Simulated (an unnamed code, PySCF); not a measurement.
# Timings for C3H3F3O2: BLYP, CCSD(T) and more

C3H3F3O2 (SMILES COC(=O)C(F)(F)F) has 11 atoms, and is taken here as neutral and with spin multiplicity 1. A run at the CCSD(T)/def2-TZVPP level (290 basis functions) finished in 4.8 s in the unnamed code, on one NVIDIA H100 GPU and 2 threads of an AMD EPYC 7R13 (Zen 3).

Neighbour distances: C–F 1.32 to 1.33 Å, C–O 1.19 to 1.43 Å, C–C 1.54 Å, C–H 1.09 Å. Single points, run with the unnamed code. Hardware for each run: one NVIDIA H100 GPU and 2 threads of an AMD EPYC 7R13 (Zen 3).

| Method | Basis | Energy (hartree) | Correlation energy (hartree) | HOMO–LUMO gap (eV) | Dipole (D) | Wall time | Notes |
| --- | --- | --- | --- | --- | --- | --- | --- |
| BLYP-D4 | def2-TZVPP (290 functions) | −566.28491 | – | 5.29 | – | 1.7 s |  |
| revPBE-D4 | def2-TZVPP (290 functions) | −566.19664 | – | 5.29 | – | 2.1 s |  |
| B97M-V | def2-TZVPP (290 functions) | −566.20285 | – | 6.13 | – | 2.4 s |  |
| r²SCAN-D4 | def2-TZVPP (290 functions) | −566.09936 | – | 5.84 | 2.90 | 2.2 s | also forces |
| CAM-B3LYP-D4 | def2-TZVPP (290 functions) | −566.19056 | – | 10.87 | – | 2.6 s |  |
| HSE06-D4 | def2-TZVPP (290 functions) | −565.75741 | – | 7.33 | – | 2.8 s |  |
| PBE0-D4 | def2-TZVPP (290 functions) | −565.78221 | – | 8.14 | – | 1.9 s |  |
| B2PLYP | def2-TZVPP (290 functions) | −566.00135 | – | – | – | 2.6 s | 8 frozen orbitals |
| MP2 | def2-QZVPP (546 functions) | −565.49111 | −1.82056 | – | – | 3.1 s | 8 frozen orbitals |
| RPA@PBE | def2-TZVPP (290 functions) | −566.09242 | −2.55019 | – | – | 5.5 s | 8 frozen orbitals |
| CCSD(T) | def2-TZVPP (290 functions) | −565.40216 | −1.75625 | – | – | 4.8 s | 8 frozen orbitals |

No ratio to BLYP-D4/def2-TZVPP is drawn for the higher levels, because of different settings or a GPU on a shared host.

Neighbour distances: C–F 1.32 to 1.33 Å, C–O 1.19 to 1.43 Å, C–C 1.54 Å, C–H 1.09 Å. NMR calculations, computed with PySCF 2.14.0 (with in-house routines). Settings: pcSseg-2 (330 functions); density fitting. Hardware for each run: 2 threads of an Intel Xeon at 2.5 GHz.

| Method | Mean C shielding (ppm) | Mean H shielding (ppm) | HOMO–LUMO gap (eV) |
| --- | --- | --- | --- |
| KT3 | 70.0 | 27.82 | 5.48 |
| ωB97X-D | 67.8 | 27.81 | 11.96 |

On like hardware and at like settings, ωB97X-D took about as long as KT3.

The CCSD(T)/def2-TZVPP run was launched with `dft run in.yaml --threads 2 --pin off --events-out ev --progress --plain --max-ram 22528MiB --backend cuda --devices 0, --max-vram 18GiB`.

Times are wall-clock times, each measured once on a shared host, where other jobs can slow it. Other jobs may have used the GPU too. The times of the unnamed code are those of a development build of December 2026. Unless noted, its times include a search for a lower state from other starts. Results belong to these settings; their convergence is not shown here.
